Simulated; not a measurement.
# The cost of calculations on C3H4F4O

C3H4F4O (SMILES OC(F)(CF)C(F)F) has 12 atoms, and is taken here as neutral and with spin multiplicity 1. A run at the CCSD(T)/def2-SVP level (132 basis functions) finished in 21 s, on 8 threads of an Arm Neoverse V1.

Neighbour distances include: C–F 1.35 to 1.38 Å, C–O 1.36 Å, C–C 1.52 to 1.53 Å, O–H 0.97 Å. Single points, run with an electronic-structure code. Each run used 8 threads of an Arm Neoverse V1.

| Method | Basis | Energy (hartree) | Correlation energy (hartree) | HOMO–LUMO gap (eV) | Dipole (D) | Wall time | Notes |
| --- | --- | --- | --- | --- | --- | --- | --- |
| BLYP-D4 | def2-TZVPP (304 functions) | −591.50218 | – | 7.55 | – | 2.1 s |  |
| revPBE-D4 | def2-TZVPP (304 functions) | −591.40655 | – | 7.59 | – | 2.0 s |  |
| B97M-V | def2-TZVPP (304 functions) | −591.41261 | – | 8.42 | – | 8.5 s |  |
| r²SCAN-D4 | def2-TZVPP (304 functions) | −591.31652 | – | 8.41 | 0.73 | 4.7 s | also forces |
| CAM-B3LYP-D4 | def2-TZVPP (304 functions) | −591.41832 | – | 12.78 | – | 3.7 s |  |
| HSE06-D4 | def2-TZVPP (304 functions) | −590.96545 | – | 9.53 | – | 3.5 s |  |
| PBE0-D4 | def2-TZVPP (304 functions) | −590.99145 | – | 10.32 | – | 3.2 s |  |
| B2PLYP | def2-TZVPP (304 functions) | −591.21714 | – | – | – | 6.5 s | 8 frozen orbitals |
| MP2 | def2-TZVPP (304 functions) | −590.52529 | −1.72002 | – | – | 4.5 s | 8 frozen orbitals |
| RPA@PBE | def2-TZVPP (304 functions) | −591.32569 | −2.61953 | – | – | 7.0 s | 8 frozen orbitals |
| CCSD(T) | def2-SVP (132 functions) | −589.46928 | −1.38774 | – | – | 21 s | 8 frozen orbitals |

On like hardware and at like settings, B2PLYP/def2-TZVPP took about 3.2 times as long as BLYP-D4/def2-TZVPP, MP2/def2-TZVPP about 2.2 times and RPA@PBE/def2-TZVPP about 3.4 times. No ratio to BLYP-D4/def2-TZVPP is drawn for r²SCAN-D4/def2-TZVPP or CCSD(T)/def2-SVP, since the runs differ in settings.

The CCSD(T)/def2-SVP run was launched with `dft run in.yaml --threads 8 --pin off --events-out ev --progress --plain --max-ram 18278MiB`.

Each time is the wall time of a single run on a shared host, where other jobs can slow it. The program was a development build of December 2026, and later builds may differ in speed. Unless noted, its times include a search for a lower state from other starts. Results belong to these settings; their convergence is not shown here.
